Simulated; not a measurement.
How long does r²SCAN take for LaO?

The system is a crystal of composition LaO. A run at the r²SCAN level (4 atoms, 12×12×7 k mesh) needed 83 s, on 2 threads of an Intel Xeon Platinum 8488C (Sapphire Rapids). Every run below took under five minutes.

Cell: 4 atoms, space group P6_3/mmc, edges of 3.560, 3.560 and 4.498 Å, angles of 90°, 90° and 120°, 12.34 Å³ per atom. Single point with forces, stress and populations, run with an electronic-structure code. Settings: all-electron LAPW; an 11×11×6 k mesh; no spin polarisation. PBEsol took 27 s on 1 thread of an AMD EPYC 9R45 (Zen 5). Result: no gap, pressure 129.6 GPa.

Another cell: 4 atoms, space group P6_3/mmc, edges of 3.156, 3.156 and 3.826 Å, angles of 90°, 90° and 120°, 8.25 Å³ per atom. Single point with forces, stress and populations, computed with an electronic-structure code. Settings: all-electron LAPW; a 12×12×7 k mesh; no spin polarisation. r²SCAN took 83 s on 2 threads of an Intel Xeon Platinum 8488C (Sapphire Rapids). Result: no gap, pressure 378.3 GPa.

The r²SCAN run was launched with:
    dft run input.yaml --threads 2 --pin off --max-ram 5120MiB --backend cpu --events-out ev --progress --plain --runs-dir out

Each time is the wall time of a single run on a shared host, where other jobs can slow it. The times of the program are those of a development build of December 2026. The results hold for the settings shown, and need not be converged.
